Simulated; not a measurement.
# The cost of calculations on InSi19H30

InSi19H30 has 50 atoms, and is taken here as neutral and with spin multiplicity 2. A run at the PBE-QIDH/def2-SVP level (518 basis functions) needed 12 s, on one NVIDIA H100 GPU and 2 threads of an AMD EPYC 7R13 (Zen 3), building on an earlier run. Every run below took under a minute.

Neighbour distances: In–Si 2.57 to 2.67 Å, Si–Si 2.34 to 2.37 Å, Si–H 1.50 to 1.51 Å. Single points, run with an electronic-structure code. Settings: unrestricted. Hardware for each run: one NVIDIA H100 GPU and 2 threads of an AMD EPYC 7R13 (Zen 3).

| Method | Basis | Energy (hartree) | Dipole (D) | Wall time | Notes |
| --- | --- | --- | --- | --- | --- |
| PBE-D4 | def2-SVP (518 functions) | −5704.19090 | – | 16 s | density fitting; core potential; started from an earlier run |
| revPBE-D4 | def2-SVP (518 functions) | −5706.07063 | – | 6.5 s | no search from other starts; density fitting; core potential; started from an earlier run |
| r²SCAN-D4 | def2-SVP (518 functions) | −5706.58929 | – | 16 s | no search from other starts; density fitting; core potential; started from an earlier run |
| HF | STO-3G (228 functions) | −11127.20142 | – | 3.7 s | no search from other starts |
| PBE0-D4 | def2-SVP (518 functions) | −5704.75977 | – | 12 s | no search from other starts; density fitting; core potential; started from an earlier run |
| ωB97M-V | def2-SVP (518 functions) | −5706.41713 | 1.69 | 33 s | no search from other starts; density fitting; core potential; started from an earlier run; also forces |
| PBE-QIDH | def2-SVP (518 functions) | −5702.56417 | – | 12 s | 99 frozen orbitals; no search from other starts; density fitting; core potential; started from an earlier run |

No ratio to PBE-D4/def2-SVP is drawn for the higher levels, since the runs differ in settings.

The PBE-QIDH/def2-SVP run was launched with `dft run in.yaml --threads 2 --pin off --events-out ev --progress --plain --max-ram 32768MiB --backend cuda --devices 0, --max-vram 18GiB`.

Times are wall-clock times, each measured once on a host shared with other jobs, which makes it rough. Other jobs may have used the GPU too. The times of the program are those of a development build of December 2026. Unless noted, its times include a search for a lower state from other starts. Results belong to these settings; their convergence is not shown here.
